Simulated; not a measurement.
The cost of calculations on C4H10Al

C4H10Al (SMILES C[C+](C)[CH2][AlH2]) has 15 atoms, and is taken here with a charge of +1 and with spin multiplicity 1. A run at the r²SCAN-D4/def2-SVP level (124 basis functions) needed 2.1 s, on 2 threads of an Arm Neoverse V2. Every run below took under ten seconds.

Neighbour distances: Al–C 2.13 Å, C–C 1.39 to 1.47 Å, Al–H 1.53 Å, C–H 1.09 to 1.11 Å. Single points, run with an electronic-structure code. Each one ran with 2 threads of an Arm Neoverse V2.

Method     Basis                     Energy (hartree)  Wall time  Notes
r²SCAN-D4  def2-SVP (124 functions)  −400.26623        2.1 s      no search from other starts
HF         STO-3G (39 functions)     −394.28036        0.16 s

No ratio is drawn from the two times, since the runs differ in settings.

The r²SCAN-D4/def2-SVP run was launched with:
    dft run input.yaml --threads 2 --pin off --max-ram 4350MiB --events-out events.jsonl --progress --plain --runs-dir runs

Each time is the wall time of a single run on a host shared with other jobs, which makes it rough. The times of the program are those of a development build of December 2026. Unless noted, its times include a search for a lower state from other starts. Results belong to these settings; their convergence is not shown here.
